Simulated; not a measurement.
# The cost of calculations on MnF2

MnF2 has 3 atoms, and is taken here with a charge of −1 and with spin multiplicity 1. A run at the CCSD(T)/def2-TZVPD level (128 basis functions) finished in 58 s, on 4 threads of an Arm Neoverse V1, building on an earlier run.

Neighbour distances: Mn–F 1.76 Å. Single points, computed with an electronic-structure code. Settings: def2-TZVPD (128 functions). Hardware for each run: 4 threads of an Arm Neoverse V1.

| Method | Energy (hartree) | Correlation energy (hartree) | HOMO–LUMO gap (eV) | Wall time | Notes |
| --- | --- | --- | --- | --- | --- |
| PBE-D4 | −1350.40371 | – | 0.06 | 3.2 s | no search from other starts; started from an earlier run |
| r²SCAN-D4 | −1350.70318 | – | 1.14 | 7.5 s | no search from other starts; started from an earlier run |
| PBE0-D4 | −1350.38634 | – | 3.94 | 16 s |  |
| CCSD(T) | −1349.71376 | −1.03485 | – | 58 s | 7 frozen orbitals; no search from other starts; started from an earlier run |

No ratio to PBE-D4 is drawn for r²SCAN-D4, PBE0-D4 or CCSD(T), because of different settings or a start from an earlier run. The highest filled level lies above zero in at least one run, where the extra charge is then held only by the finite basis.

The CCSD(T) run was launched with `dft run in.yaml --threads 4 --pin off --events-out ev --progress --plain --max-ram 3916MiB`.

Each time is the wall time of a single run on a host shared with other jobs, which makes it rough. The times of the program are those of a development build of December 2026. Unless noted, its times include a search for a lower state from other starts. Results belong to these settings; their convergence is not shown here.
